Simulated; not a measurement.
# The cost of calculations on C10H8O2Ru

C10H8O2Ru has 21 atoms, and is taken here as neutral and with spin multiplicity 3, which need not be its ground state. A run at the MP2/def2-SVP level (239 basis functions) took 22 s, on 4 threads of an Arm Neoverse V1, building on an earlier run. Every run below took under five minutes.

Neighbour distances: Ru–C 1.85 to 2.45 Å, C–O 1.17 Å, C–C 1.25 to 1.50 Å, C–H 1.08 to 1.11 Å. Single points, run with an electronic-structure code. Settings: unrestricted; no search from other starts; core potential; started from an earlier run. Each run used 4 threads of an Arm Neoverse V1.
- PBE-D4 (def2-TZVP, 460 functions): 25 s; energy −630.82206 hartree
- revPBE-D4 (def2-TZVP, 460 functions): 26 s; energy −631.40314 hartree
- B97M-V (def2-TZVP, 460 functions): 97 s; energy −631.36869 hartree
- r²SCAN-D4 (def2-TZVP, 460 functions): 53 s; energy −631.16692 hartree
- PBE0-D4 (def2-TZVP, 460 functions): 61 s; energy −630.77063 hartree
- MP2 (def2-SVP, 239 functions; 12 frozen orbitals): 22 s; energy −628.77675 hartree, correlation energy −2.13763 hartree

No ratio to PBE-D4/def2-TZVP is drawn for the higher levels, because of different settings or a start from an earlier run. ⟨S²⟩ of the unrestricted determinant reaches 2.28, against 2.00 for a pure spin state.

The MP2/def2-SVP run was launched with `dft run in.yaml --threads 4 --pin off --events-out ev --progress --plain --max-ram 6963MiB`.

Times are wall-clock times, each measured once on a shared host, where other jobs can slow it. The times of the program are those of a development build of December 2026. The results hold for the settings shown, and need not be converged.
